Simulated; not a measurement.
Timings for Si4Te3: PBE, PBE0 and more

Si4Te3 has 7 atoms, and is taken here as neutral and with spin multiplicity 3, which need not be its ground state. A run at the PBE0-D4/def2-TZVP level (298 basis functions) needed 60 s, on 4 threads of an Arm Neoverse V2. Every run below took under five minutes.

Neighbour distances: Si–Te 2.44 to 2.95 Å, Si–Si 2.40 to 2.61 Å. Single points, run with an electronic-structure code. Settings: def2-TZVP (298 functions); unrestricted; no search from other starts; core potential. Hardware for each run: 4 threads of an Arm Neoverse V2.

Method     Energy (hartree)  Wall time  Notes
PBE-D4     −1961.57914       15 s       started from an earlier run
revPBE-D4  −1962.09232       15 s       started from an earlier run
PBE0-D4    −1961.70714       60 s

No ratio to PBE-D4 is drawn for PBE0-D4, since the runs differ in settings.

The PBE0-D4 run was launched with:
    dft run in.yaml --threads 4 --pin off --events-out ev --progress --plain --max-ram 6963MiB

Times are wall-clock times, each measured once on a shared host, where other jobs can slow it. The program was a development build of December 2026, and later builds may differ in speed. Results belong to these settings; their convergence is not shown here.
